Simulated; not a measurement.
# C2H9BrSi: results and run times by method

C2H9BrSi has 13 atoms, and is taken here as neutral and with spin multiplicity 1. A run at the CCSD(T)/def2-TZVPP level (278 basis functions) finished in 2.9 min, on 8 threads of an Arm Neoverse V2. Every run below took under five minutes.

Neighbour distances: Si–Br 2.85 Å, Si–C 1.85 to 2.16 Å, Si–H 1.47 to 1.50 Å, C–H 1.09 to 1.23 Å. The geometry comes from a search for a transition state. Single points, run with an electronic-structure code. Each run used 8 threads of an Arm Neoverse V2.

| Method | Basis | Energy (hartree) | Correlation energy (hartree) | HOMO–LUMO gap (eV) | Wall time | Notes |
| --- | --- | --- | --- | --- | --- | --- |
| BLYP-D4 | def2-TZVPP (278 functions) | −2945.25606 | – | – | 1.5 s |  |
| PBE-D4 | def2-TZVPP (278 functions) | −2944.62610 | – | – | 1.5 s |  |
| B97M-V | def2-TZVPP (278 functions) | −2944.74117 | – | – | 6.5 s |  |
| r²SCAN-D4 | def2-TZVPP (278 functions) | −2945.18741 | – | – | 3.2 s |  |
| HF | STO-3G (46 functions) | −2910.16099 | – | – | 0.15 s |  |
| B3LYP-D4 | def2-TZVPP (278 functions) | −2945.35247 | – | – | 2.0 s |  |
| PBE0-D4 | def2-TZVPP (278 functions) | −2944.76178 | – | 6.05 | 2.4 s |  |
| ωB97M-V | def2-TZVPP (278 functions) | −2945.04311 | – | – | 6.0 s |  |
| PBE-QIDH | def2-TZVPP (278 functions) | −2944.34922 | – | – | 4.2 s | 16 frozen orbitals |
| MP2 | def2-QZVPP (543 functions) | −2943.52751 | −1.15840 | – | 20 s | 16 frozen orbitals |
| RPA@PBE | def2-TZVPP (278 functions) | −2943.60382 | −1.35317 | – | 3.9 s | 16 frozen orbitals |
| CCSD(T) | def2-TZVPP (278 functions) | −2943.19408 | −0.88769 | – | 2.9 min | 16 frozen orbitals |

At the same numerical settings on the same kind of machine, PBE-QIDH/def2-TZVPP took about 2.8 times as long as PBE-D4/def2-TZVPP, RPA@PBE/def2-TZVPP about 2.6 times and CCSD(T)/def2-TZVPP about 120 times. No ratio to PBE-D4/def2-TZVPP is drawn for MP2/def2-QZVPP, since the runs differ in settings.

The CCSD(T)/def2-TZVPP run was launched with `dft run in.yaml --threads 8 --pin off --events-out ev --progress --plain --max-ram 19148MiB`.

Each time is the wall time of a single run on a host shared with other jobs, which makes it rough. The program was a development build of December 2026, and later builds may differ in speed. Unless noted, its times include a search for a lower state from other starts. Results belong to these settings; their convergence is not shown here.
